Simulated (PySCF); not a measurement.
# AlSiH5SO2 at 6 levels of theory: results, times and hardware

AlSiH5SO2 (SMILES [OH][Al]([SH])[O][SiH3]) has 10 atoms, and is taken here as neutral and with spin multiplicity 1. A run at the MP2/def2-SVP level (107 basis functions) needed 20 s in PySCF, on 1 thread of an Arm Neoverse V1. Every run below took under five minutes.

Neighbour distances include: Al–S 2.17 Å, Si–O 1.62 Å, Al–O 1.67 to 1.68 Å, S–H 1.34 Å. Single points with forces, run with PySCF 2.14.0. Each run used 1 thread of an Arm Neoverse V1.

| Method | Basis | Energy (hartree) | Correlation energy (hartree) | HOMO–LUMO gap (eV) | Dipole (D) | Wall time | Notes |
| --- | --- | --- | --- | --- | --- | --- | --- |
| BP86 | 6-31G* (92 functions) | −1083.76583 | – | 5.16 | 0.30 | 50 s |  |
| r²SCAN | 6-311G** (144 functions) | −1083.67209 | – | 5.87 | 0.24 | 2.6 min |  |
| HF | def2-SVP (107 functions) | −1080.81839 | – | 13.01 | 0.39 | 9.3 s |  |
| B3LYP | 6-31G* (97 functions) | −1083.75611 | – | 6.62 | 0.26 | 52 s | Cartesian functions |
| PBE0 | def2-SVP (107 functions) | −1082.80904 | – | 7.25 | 0.47 | 50 s |  |
| MP2 | def2-SVP (107 functions) | −1081.47347 | −0.65509 | – | – | 20 s | 17 frozen orbitals |

With matching settings and hardware, MP2/def2-SVP took about 0.41 times as long as PBE0/def2-SVP. A ratio under one can come from fewer iterations or a quieter host.

The MP2/def2-SVP run was launched with `OMP_NUM_THREADS=1 python calc.py`.

Each time is the wall time of a single run on a shared host, where other jobs can slow it. The results hold for the settings shown, and need not be converged.
